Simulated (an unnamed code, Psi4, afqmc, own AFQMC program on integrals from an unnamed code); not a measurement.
# SiH2: results and run times by method

SiH2 has 3 atoms, and is taken here as neutral and with spin multiplicity 1.

Neighbour distances: Si–H 1.53 Å. The geometry need not be a minimum. Single points, computed with the unnamed code.

| Method | Basis | Energy (hartree) | Correlation energy (hartree) | HOMO–LUMO gap (eV) | Wall time | Hardware | Notes |
| --- | --- | --- | --- | --- | --- | --- | --- |
| PBE | cc-pVDZ (28 functions) | −290.44744 | – | – | 0.33 s | 1 thread, Intel Xeon 6975P-C (Granite Rapids) | unrestricted |
| r²SCAN | cc-pVDZ (28 functions) | −290.56969 | – | – | 0.99 s | 1 thread, Intel Xeon 6975P-C (Granite Rapids) | unrestricted |
| HF | 6-31++G** (35 functions) | −290.00351 | – | 9.16 | 0.12 s | 1 thread, Arm Neoverse V1 | no search from other starts |
| B3LYP | cc-pVDZ (28 functions) | −290.63000 | – | – | 0.33 s | 1 thread, Intel Xeon 6975P-C (Granite Rapids) | unrestricted |
| PBE0 | cc-pVDZ (28 functions) | −290.47764 | – | – | 0.21 s | 1 thread, Intel Xeon 6975P-C (Granite Rapids) |  |
| ωB97M-V | cc-pVDZ (28 functions) | −290.57847 | – | – | 0.96 s | 1 thread, Intel Xeon 6975P-C (Granite Rapids) | unrestricted |
| B2PLYP | cc-pVDZ (28 functions) | −290.47536 | – | – | 0.75 s | 1 thread, Intel Xeon 6975P-C (Granite Rapids) | 5 frozen orbitals; unrestricted |
| MP2 | def2-TZVP (49 functions) | −290.22426 | −0.19435 | – | 0.21 s | 1 thread, Arm Neoverse V1 | no frozen orbitals; unrestricted; density fitting |
| RPA@PBE | cc-pVDZ (28 functions) | −290.20788 | −0.19869 | – | 0.57 s | 1 thread, Intel Xeon 6975P-C (Granite Rapids) | 5 frozen orbitals; unrestricted |
| MRCISD+Q(2,2) | cc-pVDZ (28 functions) | −290.13866 | – | – | 0.33 s | 1 thread, Intel Xeon 6975P-C (Granite Rapids) | frozen core |
| SC-NEVPT2(2,2) | cc-pVDZ (28 functions) | −290.11028 | – | – | 0.18 s | 1 thread, Intel Xeon 6975P-C (Granite Rapids) | frozen core |
| CCSD(T) | cc-pVDZ (28 functions) | −290.13742 | −0.11909 | – | 0.18 s | 1 thread, Intel Xeon 6975P-C (Granite Rapids) | 5 frozen orbitals |
| CCSD(T) | def2-TZVPP (70 functions) | −290.16703 | −0.14090 | – | 2.1 s | 1 × NVIDIA H100 + 1 thread, AMD EPYC 7R13 (Zen 3) | 5 frozen orbitals |
| CCSD(T) | def2-QZVPP (130 functions) | −290.18148 | −0.14668 | – | 4.1 s | 1 thread, Intel Xeon Platinum 8488C (Sapphire Rapids) | 5 frozen orbitals |
| BCCD(T) | cc-pVDZ (28 functions) | −290.13742 | −0.11909 | – | 0.24 s | 1 thread, Intel Xeon 6975P-C (Granite Rapids) | 5 frozen orbitals |
| CCSDT | def2-SVPD (40 functions) | −290.05118 | −0.12458 | – | 2.4 s | 1 thread, Intel Xeon 6975P-C (Granite Rapids) | 5 frozen orbitals; also forces |
| CCSDT(Q) | cc-pVDZ (28 functions) | −290.13812 | −0.11978 | – | 0.54 s | 1 thread, Intel Xeon 6975P-C (Granite Rapids) | 5 frozen orbitals |
| CCSDTQ | cc-pVDZ (28 functions) | −290.13814 | −0.11981 | – | 2.9 s | 1 thread, Intel Xeon 6975P-C (Granite Rapids) | 5 frozen orbitals |
| full CI | cc-pVDZ (28 functions) | −290.13814 | – | – | 2.2 s | 1 thread, Intel Xeon 6975P-C (Granite Rapids) | 5 frozen orbitals |

At the same numerical settings on the same kind of machine, full CI/cc-pVDZ took about 0.74 times as long as CCSDTQ/cc-pVDZ. A ratio under one can come from fewer iterations or a quieter host. ⟨S²⟩ of the unrestricted determinant reaches 0.41, against 0.00 for a pure spin state. CCSDTQ/cc-pVDZ lies 0.72 millihartree below CCSD(T)/cc-pVDZ.

Neighbour distances at the start: Si–H 1.51 Å. Geometry optimisations, run with the unnamed code. Settings: cc-pV(T+d)Z (67 functions).

| Method | Energy (hartree) | Correlation energy (hartree) | Dipole (D) | Wall time | Hardware | Notes |
| --- | --- | --- | --- | --- | --- | --- |
| PBE | −290.46216 | – | 0.11 | 2.3 s | 1 thread, Intel Xeon Platinum 8488C (Sapphire Rapids) |  |
| r²SCAN | −290.58355 | – | 0.21 | 3.5 s | 4 threads, Arm Neoverse N1 |  |
| B3LYP | −290.64580 | – | 0.08 | 2.1 s | 4 threads, Arm Neoverse N1 |  |
| B2PLYP | −290.49679 | – | – | 6.0 s | 1 thread, Intel Xeon Platinum 8375C (Ice Lake) | 5 frozen orbitals |
| MP2 | −290.14111 | −0.10924 | – | 0.87 s | 4 threads, Intel Xeon 6975P-C (Granite Rapids) | 5 frozen orbitals |
| CCSD(T) | −290.17229 | −0.14045 | – | 1.7 s | 8 threads, Intel Xeon 6975P-C (Granite Rapids) | 5 frozen orbitals |

No ratio to PBE is drawn for the higher levels, since the runs differ in hardware.

Neighbour distances: Si–H 1.53 Å. The geometry need not be a minimum. Single points, computed with afqmc (an in-house AFQMC program). Settings: 6 correlated electrons; integrals made beforehand.

| Method | Basis | Energy (hartree) | Hardware | Notes |
| --- | --- | --- | --- | --- |
| AFQMC/HF | cc-pVDZ (28 functions) | −290.13876 | 1 × NVIDIA H100 + 2 threads, AMD EPYC 7R13 (Zen 3) | phaseless, with the HF trial state; statistical error 0.72 millihartree |
| AFQMC/HF | cc-pVTZ (62 functions) | −290.17364 | 1 thread, Intel Xeon Platinum 8488C (Sapphire Rapids) | phaseless, with the HF trial state; statistical error 1.53 millihartree |

Neighbour distances: Si–H 1.53 Å. Single points, run with Psi4 1.11. Each run used 1 thread of an Intel Xeon 6975P-C (Granite Rapids).

| Method | Basis | Energy (hartree) | Correlation energy (hartree) | HOMO–LUMO gap (eV) | Dipole (D) | Notes |
| --- | --- | --- | --- | --- | --- | --- |
| revPBE | aug-cc-pVTZ (96 functions) | −290.55941 | – | 1.86 | 0.16 | also forces |
| TPSS | aug-cc-pVTZ (96 functions) | −290.64333 | – | 2.08 | 0.19 | also forces |
| HF | aug-cc-pVTZ (96 functions) | −290.03046 | – | 9.16 | 0.25 | also forces |
| B3LYP | aug-cc-pVTZ (96 functions) | −290.64476 | – | 3.38 | 0.08 | also forces |
| B2PLYP | aug-cc-pVTZ (96 functions) | −290.49623 | – | – | – | 5 frozen orbitals; density fitting for correlation |
| MP2 | aug-cc-pVTZ (96 functions) | −290.14190 | −0.11144 | – | – | 5 frozen orbitals |
| MP4 | pcseg-2 (62 functions) | −290.15447 | −0.13067 | – | – | 5 frozen orbitals |
| CCSD(T) | aug-cc-pVTZ (96 functions) | −290.17283 | −0.14237 | – | – | 5 frozen orbitals |

MP2/aug-cc-pVTZ gives 78 % of the correlation energy of CCSD(T)/aug-cc-pVTZ.

The AFQMC/HF/cc-pVTZ run was launched with `afqmc ham --method phaseless --trial hf --walkers 120 --populations 1 --least-time 40 --time-step 0.005 --steps-per-block 20 --equilibration-blocks 112 --max-blocks 600 --target-error 0.00087 --factor-cut 1e-05 --seed 966 --taylor-order 6`.

Each time is the wall time of a single run on a shared host, where other jobs can slow it. Other jobs may have used the GPU too. The times of the unnamed code are those of a development build of December 2026. Unless noted, its times include a search for a lower state from other starts. Results belong to these settings; their convergence is not shown here.
